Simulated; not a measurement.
# Na2Pb at 3 levels of theory: results, times and hardware

Na2Pb has 3 atoms, and is taken here as neutral and with spin multiplicity 3, which need not be its ground state. A run at the PBE0-D4/def2-TZVPD level (126 basis functions) finished in 2.1 s, on 4 threads of an Intel Xeon Platinum 8488C (Sapphire Rapids).

Neighbour distances: Na–Pb 3.10 Å, Na–Na 3.90 Å. Single points, run with an electronic-structure code. Settings: def2-TZVPD (126 functions); unrestricted; no search from other starts; core potential. Each one ran with 4 threads of an Intel Xeon Platinum 8488C (Sapphire Rapids).
- PBE-D4 (started from an earlier run): 1.2 s; energy −517.27251 hartree
- r²SCAN-D4 (started from an earlier run): 2.9 s; energy −517.50055 hartree
- PBE0-D4: 2.1 s; energy −517.26901 hartree

No ratio to PBE-D4 is drawn for r²SCAN-D4 or PBE0-D4, because of different settings or a start from an earlier run. ⟨S²⟩ of the unrestricted determinant reaches 2.20, against 2.00 for a pure spin state.

The PBE0-D4 run was launched with `dft run in.yaml --threads 4 --pin off --events-out ev --progress --plain --max-ram 3916MiB`.

Times are wall-clock times, each measured once on a host shared with other jobs, which makes it rough. The times of the program are those of a development build of December 2026. Results belong to these settings; their convergence is not shown here.
